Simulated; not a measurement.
# How long does r²SCAN take for C4H3F3S?

C4H3F3S (SMILES FCC(F)C(F)=C=S) has 11 atoms, and is taken here as neutral and with spin multiplicity 1. A run at the r²SCAN-D4/def2-SVP level (131 basis functions) needed 1.9 s, on 4 threads of an Arm Neoverse V1. Every run below took under ten seconds.

Neighbour distances: C–S 1.55 Å, C–F 1.36 to 1.38 Å, C–C 1.31 to 1.53 Å, C–H 1.09 to 1.10 Å. Single points, computed with an electronic-structure code. Each one ran with 4 threads of an Arm Neoverse V1.
- r²SCAN-D4 (def2-SVP, 131 functions; no search from other starts): 1.9 s; energy −851.15302 hartree
- HF (STO-3G, 47 functions): 0.20 s; energy −838.55067 hartree

No cost ratio is given, since the runs differ in settings.

The r²SCAN-D4/def2-SVP run was launched with `dft run input.yaml --threads 4 --pin off --max-ram 7830MiB --events-out events.jsonl --progress --plain --runs-dir runs`.

Each time is the wall time of a single run on a shared host, where other jobs can slow it. The program was a development build of December 2026, and later builds may differ in speed. Unless noted, its times include a search for a lower state from other starts. Results belong to these settings; their convergence is not shown here.
